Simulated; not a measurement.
# Timings for CuSi7O16: PBE, HSE06 and more

The system is a supercell of composition CuSi7O16 with a charge of −2 per cell. A run at the HSE06 level (24 atoms, 1×1×1 shifted k mesh) needed 63 s, on 8 threads of an Arm Neoverse V1, building on an earlier run. Every run below took under five minutes.

Cell: 24 atoms, edges of 8.726, 8.726 and 7.186 Å, angles of 65.7°, 65.7° and 48.6°, 15.27 Å³ per atom. Single points with forces, run with an electronic-structure code. Settings: a 1×1×1 shifted k mesh; spin-polarised; total moment held. Each one ran with 8 threads of an Arm Neoverse V1.

| Method | Basis | Gap (eV) | Largest force (eV/Å) | Net moment (μB) | Wall time | Notes |
| --- | --- | --- | --- | --- | --- | --- |
| LDA | PAW (an earlier set), 420 eV | 0.14 | 0.490 | 1.00 | 4.2 s |  |
| PBE | PAW (an earlier set), 550 eV | 0.39 | 0.017 | 1.00 | 6.2 s |  |
| r²SCAN | PAW (an earlier set), 500 eV | 1.11 | 0.475 | 1.00 | 9.8 s |  |
| HSE06 | PAW (an earlier set), 420 eV | 3.92 | 0.684 | 1.00 | 63 s | started from an earlier run; also populations, field gradients and analysis of states |

No ratio to PBE is drawn for r²SCAN or HSE06, since the runs differ in settings. The gap is 3.78 eV wider with HSE06 than with LDA.

The HSE06 run was launched with `dft run input.yaml --threads 8 --pin off --max-ram 19783MiB --backend cpu --events-out ev --progress --plain --runs-dir out`.

Each time is the wall time of a single run on a host shared with other jobs, which makes it rough. The program was a development build of December 2026, and later builds may differ in speed. With spin, its times can include a search for a lower state. Gaps lie between the cell's highest filled and lowest empty level on the k mesh. The 1×1×1 mesh is coarse, and a denser one would cost more. The results hold for the settings shown, and need not be converged.
